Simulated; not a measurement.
# The cost of calculations on LiBSiH5O

LiBSiH5O has 9 atoms, and is taken here with a charge of +1 and with spin multiplicity 1. A run at the CCSD(T)/def2-TZVPP level (193 basis functions) took 45 s, on 2 threads of an Arm Neoverse V1. Every run below took under a minute.

Neighbour distances include: B–Si 1.86 Å, Li–Si 2.70 Å, B–O 1.55 Å, Li–B 2.52 Å. Single points, computed with an electronic-structure code. Settings: def2-TZVPP (193 functions). Hardware for each run: 2 threads of an Arm Neoverse V1.

| Method | Energy (hartree) | Correlation energy (hartree) | HOMO–LUMO gap (eV) | Wall time | Notes |
| --- | --- | --- | --- | --- | --- |
| PBE-D4 | −399.59057 | – | – | 2.3 s |  |
| r²SCAN-D4 | −399.80031 | – | – | 4.0 s |  |
| B3LYP-D4 | −399.93027 | – | – | 2.9 s |  |
| PBE0-D4 | −399.63083 | – | 4.74 | 2.9 s |  |
| ωB97M-V | −399.80834 | – | – | 10 s |  |
| CCSD(T) | −399.22574 | −0.57936 | – | 45 s | 7 frozen orbitals |

At the same numerical settings on the same kind of machine, r²SCAN-D4 took about 1.7 times as long as PBE-D4, ωB97M-V about 4.3 times and CCSD(T) about 19 times.

The CCSD(T) run was launched with `dft run in.yaml --threads 2 --pin off --events-out ev --progress --plain --max-ram 4352MiB`.

Each time is the wall time of a single run on a shared host, where other jobs can slow it. The times of the program are those of a development build of December 2026. Unless noted, its times include a search for a lower state from other starts. Results belong to these settings; their convergence is not shown here.
